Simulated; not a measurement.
# How long does HSE06 take for LaAuO2?

The system is a crystal of composition LaAuO2. A run at the HSE06 level (4 atoms, 6×6×6 k mesh) needed 2.8 min, on 4 threads of an Arm Neoverse V1. Every run below took under five minutes.

Cell: 4 atoms, space group R-3m, edges of 6.353 Å, angles of 35.6°, 19.39 Å³ per atom. Single points with forces and stress, computed with an electronic-structure code. Settings: no spin polarisation.

| Method | Basis | k mesh | Gap (eV) | Pressure (GPa) | Largest force (eV/Å) | Wall time | Hardware | Notes |
| --- | --- | --- | --- | --- | --- | --- | --- | --- |
| PBE | PAW, 420 eV | 8×8×8 | 2.55 | 1.7 | 0.147 | 2.5 s | 4 threads, Arm Neoverse V1 | also bands on a path |
| r²SCAN | PAW, 500 eV | 6×6×6 | 2.86 | 0.0 | 0.000 | 6.3 s | 2 threads, Arm Neoverse V1 |  |
| HSE06 | PAW, 420 eV | 6×6×6 | 3.72 | −0.3 | 0.048 | 2.8 min | 4 threads, Arm Neoverse V1 | also bands on a path |
| PBE0 | PAW, 420 eV | 6×6×6 | 4.42 | −0.2 | 0.044 | 3.2 min | 2 threads, Intel Xeon 6975P-C (Granite Rapids) | also bands on a path |

No ratio to PBE is drawn for r²SCAN, HSE06 or PBE0, since the runs differ in hardware or settings.

Starting cell: 4 atoms, space group R-3m, edges of 6.392 Å, angles of 35.5°, 19.70 Å³ per atom. Relaxations of cell and atoms, computed with an electronic-structure code. Settings: an 8×8×8 k mesh; no spin polarisation. Each run used 2 threads of an Intel Xeon 6975P-C (Granite Rapids).

| Method | Basis | Relaxed volume (Å³/atom) | Gap (eV) | Wall time | Notes |
| --- | --- | --- | --- | --- | --- |
| LDA | PAW, 420 eV | 18.42 | 2.30 | 16 s |  |
| r²SCAN | PAW, 500 eV | 19.39 | 2.86 | 31 s | also fields on a grid |

No cost ratio is given, since the runs differ in settings.

The HSE06 run was launched with `dft run input.yaml --threads 4 --pin off --max-ram 4608MiB --backend cpu --events-out ev --progress --plain --runs-dir out`.

Each time is the wall time of a single run on a host shared with other jobs, which makes it rough. The times of the program are those of a development build of December 2026. Gaps are read on the k mesh, which can miss the band edges. The results hold for the settings shown, and need not be converged.
